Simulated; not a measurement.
# Timings for HfFe6Ge6: PBEsol and r²SCAN

The system is a crystal of composition HfFe6Ge6. A run at the r²SCAN level (13 atoms, 8×8×4 k mesh) finished in 12 s, on 4 threads of an AMD EPYC 9R45 (Zen 5). Every run below took under a minute.

Cell: 13 atoms, space group P6/mmm, edges of 5.025, 5.025 and 8.015 Å, angles of 90°, 90° and 120°, 13.48 Å³ per atom. Single points with forces and stress, computed with an electronic-structure code.
- PBEsol (plane waves to 420 eV with PAW; 6×6×2 mesh; spin-polarised; also populations): 13 s on 4 threads of an Intel Xeon 6975P-C (Granite Rapids); no gap, pressure −5.3 GPa, largest force 0.178 eV/Å, net moment 9.62 μB
- r²SCAN (plane waves to 500 eV with PAW (an earlier set); 8×8×4 mesh; no spin polarisation): 12 s on 4 threads of an AMD EPYC 9R45 (Zen 5); no gap, pressure −8.4 GPa, largest force 0.001 eV/Å

No ratio is drawn from the two times, since the runs differ in hardware and settings.

The r²SCAN run was launched with `dft run input.yaml --threads 4 --pin off --max-ram 10240MiB --backend cpu --events-out ev --progress --plain --runs-dir out`.

Times are wall-clock times, each measured once on a shared host, where other jobs can slow it. The program was a development build of December 2026, and later builds may differ in speed. The results hold for the settings shown, and need not be converged.
